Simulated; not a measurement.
# What PBE and r²SCAN cost for TiOF2

The system is a crystal of composition TiOF2. A run at the r²SCAN level (16 atoms, 5×3×4 k mesh) finished in 2.5 min, on 1 thread of an Arm Neoverse V2. Every run below took under five minutes.

Cell: 16 atoms, space group P2_1, edges of 5.227, 8.936 and 5.704 Å, angles of 90°, 92° and 90°, 16.64 Å³ per atom. Single points with forces, stress, populations and field gradients, run with an electronic-structure code. Settings: a 5×3×4 k mesh; no spin polarisation. Each one ran with 1 thread of an Arm Neoverse V2.

| Method | Basis | Gap (eV) | Pressure (GPa) | Largest force (eV/Å) | Wall time | Notes |
| --- | --- | --- | --- | --- | --- | --- |
| PBE | PAW, 420 eV | 3.96 | −1.0 | 0.399 | 75 s | also fields on a grid |
| r²SCAN | PAW, 500 eV | 4.38 | −3.8 | 0.649 | 2.5 min |  |

No cost ratio is given, since the runs differ in settings.

The r²SCAN run was launched with `dft run input.yaml --threads 1 --pin off --max-ram 2560MiB --backend cpu --events-out ev --progress --plain --runs-dir out`.

Each time is the wall time of a single run on a host shared with other jobs, which makes it rough. The times of the program are those of a development build of December 2026. Gaps are read on the k mesh, which can miss the band edges. Results belong to these settings; their convergence is not shown here.
